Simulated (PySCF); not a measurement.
# Timings for C4H6F2O: OPBE and PBE0

C4H6F2O (SMILES COC(F)=C(C)F) has 13 atoms, and is taken here as neutral and with spin multiplicity 1. An NMR calculation at the PBE0/pcSseg-1 level (149 basis functions) finished in 11 s in PySCF, on 1 thread of an Arm Neoverse V2. Every run below took under a minute.

Neighbour distances: C–F 1.35 to 1.36 Å, C–O 1.35 to 1.42 Å, C–C 1.33 to 1.49 Å, C–H 1.08 to 1.09 Å. NMR calculations, run with PySCF 2.14.0 (with in-house routines). Settings: density fitting. Each run used 1 thread of an Arm Neoverse V2.
- OPBE (MINI, 41 functions): 4.3 s; mean C shielding 149.3 ppm, mean H shielding 27.95 ppm, HOMO–LUMO gap 4.83 eV
- PBE0 (pcSseg-1, 149 functions; also field gradients): 11 s; mean C shielding 95.0 ppm, mean H shielding 28.75 ppm, HOMO–LUMO gap 7.46 eV

No cost ratio is given, since the runs differ in settings.

Times are wall-clock times, each measured once on a shared host, where other jobs can slow it. Results belong to these settings; their convergence is not shown here.
